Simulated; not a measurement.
# The cost of calculations on GdZrO3

The system is a crystal of composition GdZrO3. A run at the r²SCAN level (5 atoms, 8×8×6 k mesh) took 2.7 min, on 1 thread of an Arm Neoverse V1. Every run below took under five minutes.

Cell: 5 atoms, space group P4mm, edges of 3.725, 3.725 and 5.287 Å, angles of 90°, 14.67 Å³ per atom. Single points with forces, stress and populations, run with an electronic-structure code. Settings: an 8×8×6 k mesh; spin-polarised. Hardware for each run: 1 thread of an Arm Neoverse V1.

| Method | Basis | Gap (eV) | Pressure (GPa) | Largest force (eV/Å) | Net moment (μB) | Wall time | Notes |
| --- | --- | --- | --- | --- | --- | --- | --- |
| PBE | PAW, 420 eV | none | 0.0 | 0.009 | 7.83 | 3.1 min | also bands on a path, DOS and Bader charges |
| r²SCAN | PAW, 500 eV | 0.09 | −3.1 | 0.163 | 8.00 | 2.7 min |  |

No cost ratio is given, since the runs differ in settings.

The r²SCAN run was launched with `dft run input.yaml --threads 1 --pin off --max-ram 2560MiB --backend cpu --events-out ev --progress --plain --runs-dir out`.

Each time is the wall time of a single run on a host shared with other jobs, which makes it rough. The program was a development build of December 2026, and later builds may differ in speed. With spin, its times can include a search for a lower state. Gaps are read on the k mesh, which can miss the band edges. Some runs may not have reached the lowest state. The results hold for the settings shown, and need not be converged.
